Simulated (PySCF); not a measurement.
# The cost of calculations on C4H6BNSi

C4H6BNSi (SMILES [SiH3]c1cbncc1) has 13 atoms, and is taken here as neutral and with spin multiplicity 1. A run at the PBE0/def2-SVP level (132 basis functions) needed 5.2 s in PySCF, on 1 thread of an Arm Neoverse V1.

Neighbour distances include: Si–C 1.89 Å, C–N 1.33 Å, C–C 1.38 to 1.41 Å, B–N 1.32 Å. NMR calculation, run with PySCF 2.14.0 (with in-house routines). Settings: pcSseg-1 (156 functions); density fitting. WP04 took 17 s on 1 thread of an Arm Neoverse V1. Result: mean C shielding 32.8 ppm, mean H shielding 26.69 ppm, HOMO–LUMO gap 4.11 eV.

The geometry is the same as above. Single point, run with PySCF 2.14.0 (with in-house routines). Settings: def2-SVP (132 functions); density fitting. PBE0 took 5.2 s on 1 thread of an Arm Neoverse V1. Result: energy −524.41573 hartree, HOMO–LUMO gap 5.10 eV, dipole 1.02 D.

Each time is the wall time of a single run on a shared host, where other jobs can slow it. The results hold for the settings shown, and need not be converged.
